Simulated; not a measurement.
# Timings for AlGeSiH6F: HF and r²SCAN

AlGeSiH6F has 10 atoms, and is taken here as neutral and with spin multiplicity 1. A run at the r²SCAN-D4/def2-SVP level (112 basis functions) needed 1.1 s, on 2 threads of an Intel Xeon 6975P-C (Granite Rapids). Every run below took under ten seconds.

Neighbour distances include: Ge–Si 2.42 Å, Al–Ge 2.61 Å, Al–F 1.65 Å, Si–H 1.47 to 1.48 Å. Single points, run with an electronic-structure code. Each one ran with 2 threads of an Intel Xeon 6975P-C (Granite Rapids).

| Method | Basis | Energy (hartree) | HOMO–LUMO gap (eV) | Wall time | Notes |
| --- | --- | --- | --- | --- | --- |
| r²SCAN-D4 | def2-SVP (112 functions) | −2711.80473 | 3.68 | 1.1 s | no search from other starts |
| HF | STO-3G (47 functions) | −2677.86154 | – | 0.18 s |  |

No cost ratio is given, since the runs differ in settings.

The r²SCAN-D4/def2-SVP run was launched with `dft run input.yaml --threads 2 --pin off --max-ram 4350MiB --events-out events.jsonl --progress --plain --runs-dir runs`.

Times are wall-clock times, each measured once on a shared host, where other jobs can slow it. The times of the program are those of a development build of December 2026. Unless noted, its times include a search for a lower state from other starts. The results hold for the settings shown, and need not be converged.
